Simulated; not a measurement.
# PdP2: results and run times by method

The system is a crystal of composition PdP2. A relaxation of cell and atoms at the r²SCAN+rVV10 level (3 atoms, 10×10×10 k mesh) needed 23 s, on 2 threads of an Intel Xeon 6975P-C (Granite Rapids).

Starting cell: 3 atoms, space group I4/mmm, edges of 4.664 Å, angles of 138.7°, 138.7° and 59.8°, 14.57 Å³ per atom. Relaxation of cell and atoms, computed with an electronic-structure code. Settings: plane waves to 500 eV with PAW; a 10×10×10 k mesh; no spin polarisation. r²SCAN+rVV10 took 23 s on 2 threads of an Intel Xeon 6975P-C (Granite Rapids). Result: relaxed volume 15.16 Å³/atom, no gap.

Starting cell: 3 atoms, space group I4/mmm, edges of 4.877 Å, angles of 138.5°, 138.5° and 60.2°, 16.83 Å³ per atom. Relaxation of cell and atoms, computed with an electronic-structure code. Further output: fields on a grid. Settings: plane waves to 420 eV with PAW; an 8×8×8 k mesh; no spin polarisation. PBEsol took 11 s on 2 threads of an Intel Xeon 6975P-C (Granite Rapids). Result: relaxed volume 14.57 Å³/atom, no gap.

The r²SCAN+rVV10 run was launched with `dft run input.yaml --threads 2 --pin off --max-ram 2211MiB --backend cpu --events-out ev --progress --plain --runs-dir out`.

Each time is the wall time of a single run on a host shared with other jobs, which makes it rough. The program was a development build of December 2026, and later builds may differ in speed. The results hold for the settings shown, and need not be converged.
